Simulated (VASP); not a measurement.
# The cost of calculations on Sr2B5H3O11

The system is a periodic cell of composition Sr2B5H3O11. A run at the r²SCAN level (21 atoms, 4×4×4 k mesh) finished in 22 min in VASP, with 1 MPI rank on an Intel Xeon Platinum 8488C (Sapphire Rapids).

Cell: 21 atoms, space group C2, edges of 6.502, 6.502 and 6.390 Å, angles of 118.9°, 118.9° and 76.2°, 9.86 Å³ per atom. Single points with forces and stress, run with VASP 6.6.1. Settings: a 4×4×4 k mesh; no spin polarisation.

| Method | Basis | Gap (eV) | Pressure (GPa) | Largest force (eV/Å) | Wall time | Hardware | Notes |
| --- | --- | --- | --- | --- | --- | --- | --- |
| PBE | PAW (B, H, O, Sr_sv), 520 eV | 5.67 | 3.1 | 0.122 | 5.9 min | 1 MPI rank, Intel Xeon 6975P-C (Granite Rapids) | also fields on a grid |
| revPBE | PAW (B, H, O, Sr_sv), 520 eV | 5.90 | 6.0 | 0.139 | 11 min | 1 MPI rank, AMD EPYC 7R13 (Zen 3) | also field gradients |
| r²SCAN | PAW (B, H, O, Sr_sv), 580 eV | 6.21 | −0.9 | 0.278 | 22 min | 1 MPI rank, Intel Xeon Platinum 8488C (Sapphire Rapids) | also field gradients |

No ratio to PBE is drawn for r²SCAN, since the runs differ in hardware and settings. The time of r²SCAN includes a first step with PBE, which took 7.0 min. A busy host probably lengthened the run of revPBE.

Each step of the r²SCAN run was launched with `mpirun -np 1 vasp_std > vasp.out`.

Times are wall-clock times, each measured once on a host shared with other jobs, which makes it rough. Gaps are read on the k mesh, which can miss the band edges. The results hold for the settings shown, and need not be converged.
